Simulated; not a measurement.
CH4Ge2Si at 3 levels of theory: results, times and hardware

CH4Ge2Si has 8 atoms, and is taken here as neutral and with spin multiplicity 1. A run at the CCSD(T)/def2-SVP level (116 basis functions) needed 15 s, on 2 threads of an Intel Xeon Platinum 8259CL (Cascade Lake).

Neighbour distances include: Ge–Ge 2.59 Å, Ge–Si 2.37 to 2.60 Å, Ge–C 2.08 Å, Si–C 1.85 Å. Single points, computed with an electronic-structure code. Hardware for each run: 2 threads of an Intel Xeon Platinum 8259CL (Cascade Lake).

Method   Basis                       Energy (hartree)  Correlation energy (hartree)  HOMO–LUMO gap (eV)  Dipole (D)  Wall time  Notes
PBE0     def2-TZVPD (224 functions)  −4483.31559       –                             3.93                1.15        11 s       also forces
MP2      def2-TZVPP (225 functions)  −4480.60898       −0.78107                      –                   –           12 s       24 frozen orbitals
CCSD(T)  def2-SVP (116 functions)    −4479.88269       −0.73104                      –                   –           15 s       24 frozen orbitals

No ratio to PBE0/def2-TZVPD is drawn for MP2/def2-TZVPP or CCSD(T)/def2-SVP, since the runs differ in settings.

The CCSD(T)/def2-SVP run was launched with:
    dft run input.yaml --threads 2 --pin off --max-ram 4350MiB --events-out events.jsonl --progress --plain --runs-dir runs

Each time is the wall time of a single run on a host shared with other jobs, which makes it rough. The program was a development build of December 2026, and later builds may differ in speed. Unless noted, its times include a search for a lower state from other starts. The results hold for the settings shown, and need not be converged.
